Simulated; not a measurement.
# GaGeNH5 at 2 levels of theory: results, times and hardware

GaGeNH5 (SMILES [NH2][GeH][GaH2]) has 8 atoms, and is taken here as neutral and with spin multiplicity 2. A run at the CCSD(T)/def2-SVP level (103 basis functions) needed 26 s, on 2 threads of an Intel Xeon 6975P-C (Granite Rapids).

Neighbour distances include: Ga–Ge 2.39 Å, Ge–N 1.83 Å, Ge–H 1.55 Å, Ga–H 1.57 Å. Single points, run with an electronic-structure code. Settings: unrestricted. Each run used 2 threads of an Intel Xeon 6975P-C (Granite Rapids).

| Method | Basis | Energy (hartree) | Correlation energy (hartree) | Wall time | Notes |
| --- | --- | --- | --- | --- | --- |
| MP2 | def2-TZVPP (197 functions) | −4056.67062 | −0.68856 | 8.1 s | 19 frozen orbitals |
| CCSD(T) | def2-SVP (103 functions) | −4056.03927 | −0.64271 | 26 s | 19 frozen orbitals |

No ratio is drawn from the two times, since the runs differ in settings.

The CCSD(T)/def2-SVP run was launched with `dft run input.yaml --threads 2 --pin off --max-ram 4350MiB --events-out events.jsonl --progress --plain --runs-dir runs`.

Each time is the wall time of a single run on a shared host, where other jobs can slow it. The times of the program are those of a development build of December 2026. Unless noted, its times include a search for a lower state from other starts. Results belong to these settings; their convergence is not shown here.
